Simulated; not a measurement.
# Timings for C3HFS: r²SCAN, MP2 and more

C3HFS (SMILES Fc1[cH+]c1[S]) has 6 atoms, and is taken here with a charge of +1 and with spin multiplicity 2. A run at the MP2/def2-TZVPP level (180 basis functions) took 35 s, on 1 thread of an Intel Xeon at 2.5 GHz (Skylake/Cascade Lake). Every run below took under a minute.

Neighbour distances: C–S 1.65 Å, C–F 1.27 Å, C–C 1.33 to 1.42 Å, C–H 1.08 Å. Single points, run with an electronic-structure code. Settings: unrestricted. Each one ran with 1 thread of an Intel Xeon at 2.5 GHz (Skylake/Cascade Lake).
- PBE0 (def2-TZVPD, 206 functions; also forces): 41 s; energy −612.25863 hartree
- MP2 (def2-TZVPP, 180 functions; 9 frozen orbitals): 35 s; energy −611.67754 hartree, correlation energy −0.80603 hartree
- CCSD(T) (def2-SVP, 79 functions; 9 frozen orbitals): 34 s; energy −611.17170 hartree, correlation energy −0.69791 hartree

No ratio to PBE0/def2-TZVPD is drawn for MP2/def2-TZVPP or CCSD(T)/def2-SVP, since the runs differ in settings.

Another geometry was used too. Neighbour distances: C–S 1.59 Å, C–F 1.26 Å, C–C 1.33 to 1.45 Å, C–H 1.07 Å. Single point, run with an electronic-structure code. Settings: def2-SVP (79 functions); unrestricted; no search from other starts. r²SCAN-D4 took 6.0 s on 1 thread of an Intel Xeon at 2.5 GHz (Skylake/Cascade Lake). Result: energy −612.10512 hartree.

The MP2/def2-TZVPP run was launched with `dft run input.yaml --threads 1 --pin off --max-ram 2610MiB --events-out events.jsonl --progress --plain --runs-dir runs`.

Each time is the wall time of a single run on a host shared with other jobs, which makes it rough. The program was a development build of December 2026, and later builds may differ in speed. Unless noted, its times include a search for a lower state from other starts. Results belong to these settings; their convergence is not shown here.
